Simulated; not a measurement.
# AuH4O4 at 3 levels of theory: results, times and hardware

AuH4O4 has 9 atoms, and is taken here as neutral and with spin multiplicity 2. A run at the PBE0-D4/def2-TZVPD level (239 basis functions) took 6.0 s, on 4 threads of an AMD EPYC 9R45 (Zen 5), building on an earlier run. Every run below took under ten seconds.

Neighbour distances: Au–O 1.99 Å, O–H 0.96 Å. Single points, computed with an electronic-structure code. Settings: def2-TZVPD (239 functions); unrestricted; no search from other starts; core potential; started from an earlier run. Each run used 4 threads of an AMD EPYC 9R45 (Zen 5).

| Method | Energy (hartree) | Wall time |
| --- | --- | --- |
| PBE-D4 | −438.84106 | 1.9 s |
| r²SCAN-D4 | −439.01070 | 3.7 s |
| PBE0-D4 | −438.73709 | 6.0 s |

No ratio to PBE-D4 is drawn for r²SCAN-D4 or PBE0-D4, because of a start from an earlier run.

The PBE0-D4 run was launched with `dft run in.yaml --threads 4 --pin off --events-out ev --progress --plain --max-ram 3916MiB`.

Times are wall-clock times, each measured once on a shared host, where other jobs can slow it. The times of the program are those of a development build of December 2026. The results hold for the settings shown, and need not be converged.
